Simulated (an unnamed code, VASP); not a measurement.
# How long does r²SCAN take for CaTa2N4?

The system is a crystal of composition CaTa2N4. A relaxation of cell and atoms at the r²SCAN+rVV10 level (7 atoms, 6×6×6 k mesh) took 79 min in VASP, with 1 MPI rank on an AMD EPYC (Zen 5).

Starting cell: 7 atoms, space group I422, edges of 5.225 Å, angles of 106.7°, 106.7° and 115.2°, 15.56 Å³ per atom. Relaxation of cell and atoms, run with VASP 6.6.1. Settings: plane waves to 660 eV with PAW (Ca_sv, N, Ta_pv); a 6×6×6 k mesh; no spin polarisation. r²SCAN+rVV10 took 79 min with 1 MPI rank on an AMD EPYC (Zen 5). Result: relaxed volume 15.74 Å³/atom, gap 0.98 eV.

The time of r²SCAN+rVV10 includes a first relaxation with PBE, which took 13 min.

Starting cell: 7 atoms, space group I422, edges of 5.161 Å, angles of 104°, 104° and 121.1°, 14.65 Å³ per atom. Relaxation of cell and atoms, run with the unnamed code. Settings: plane waves to 420 eV with PAW; a 6×6×6 k mesh; no spin polarisation; PBEsol. Result: relaxed volume 15.56 Å³/atom, gap 0.60 eV.

Each step of the r²SCAN+rVV10 run was launched with `mpirun -np 1 vasp_std > vasp.out`.

Times are wall-clock times, each measured once on a host shared with other jobs, which makes it rough. Gaps are read on the k mesh, which can miss the band edges. The results hold for the settings shown, and need not be converged.
